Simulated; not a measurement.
# CH6AlNSi at 2 levels of theory: results, times and hardware

CH6AlNSi has 10 atoms, and is taken here with a charge of +1 and with spin multiplicity 2. A run at the B97/def2-mTZVPP level (122 basis functions) took 30 s, on 2 threads of an Arm Neoverse V1.

Neighbour distances include: Si–N 1.71 Å, Al–N 1.74 Å, Al–C 1.90 Å, C–N 1.53 Å. Single points, computed with an electronic-structure code. Settings: unrestricted. Hardware for each run: 2 threads of an Arm Neoverse V1.

| Method | Basis | Energy (hartree) | Wall time | Notes |
| --- | --- | --- | --- | --- |
| B97M-V | def2-mTZVP (100 functions) | −627.93157 | 26 s | density fitting; also forces |
| B97 | def2-mTZVPP (122 functions) | −627.97681 | 30 s |  |

No cost ratio is given, since the runs differ in settings.

The B97/def2-mTZVPP run was launched with `dft run in.yaml --threads 2 --pin off --events-out ev --progress --plain --max-ram 4352MiB`.

Each time is the wall time of a single run on a shared host, where other jobs can slow it. The times of the program are those of a development build of December 2026. Unless noted, its times include a search for a lower state from other starts. Results belong to these settings; their convergence is not shown here.
